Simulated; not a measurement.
# Timings for GaHOCl: PBE, CCSDT(Q) and more

GaHOCl has 4 atoms, and is taken here as neutral and with spin multiplicity 6, which need not be its ground state. A run at the CCSDT(Q)/cc-pVDZ level (64 basis functions) needed 2.7 min, on 1 thread of an Intel Xeon Platinum 8581C (Emerald Rapids). Every run below took under five minutes.

Neighbour distances: Ga–Cl 2.49 Å, Ga–O 2.04 Å, Ga–H 1.65 Å. Single points, computed with an electronic-structure code. Settings: unrestricted. Hardware for each run: 1 thread of an Intel Xeon Platinum 8581C (Emerald Rapids).

| Method | Basis | Energy (hartree) | Correlation energy (hartree) | Wall time | Notes |
| --- | --- | --- | --- | --- | --- |
| PBE | cc-pVDZ (64 functions) | −2459.98446 | – | 7.0 s |  |
| revPBE | cc-pVDZ (64 functions) | −2460.29834 | – | 7.5 s |  |
| r²SCAN | cc-pVDZ (64 functions) | −2460.46504 | – | 24 s |  |
| HF | cc-pVDZ (64 functions) | −2457.90369 | – | 11 s |  |
| B3LYP | cc-pVDZ (64 functions) | −2460.59063 | – | 3.4 s |  |
| PBE0 | cc-pVDZ (64 functions) | −2460.04239 | – | 4.0 s |  |
| ωB97M-V | cc-pVDZ (64 functions) | −2460.35943 | – | 14 s |  |
| B2PLYP | cc-pVDZ (64 functions) | −2459.88911 | – | 6.0 s | 20 frozen orbitals |
| MP2 | 6-31G (53 functions) | −2457.88434 | −0.32746 | 7.0 s | no frozen orbitals; also forces |
| RPA@PBE | cc-pVDZ (64 functions) | −2458.42458 | −0.63469 | 11 s | 20 frozen orbitals |
| CCSD(T) | cc-pVDZ (64 functions) | −2458.24522 | −0.35533 | 54 s | 20 frozen orbitals |
| CCSDT(Q) | cc-pVDZ (64 functions) | −2458.25437 | −0.36447 | 2.7 min | 20 frozen orbitals |

No ratio to PBE/cc-pVDZ is drawn for the higher levels, because of different settings or searches for a lower state. Some correlated runs don't start from the lowest Hartree–Fock determinant. CCSDT(Q)/cc-pVDZ lies 9.15 millihartree below CCSD(T)/cc-pVDZ. The T1 diagnostic reaches 0.094, so coupled cluster is less dependable here than usual.

The CCSDT(Q)/cc-pVDZ run was launched with `dft run in.yaml --threads 1 --pin off --events-out ev --progress --plain --max-ram 2393MiB`.

Times are wall-clock times, each measured once on a host shared with other jobs, which makes it rough. The program was a development build of December 2026, and later builds may differ in speed. Unless noted, its times include a search for a lower state from other starts. The results hold for the settings shown, and need not be converged.
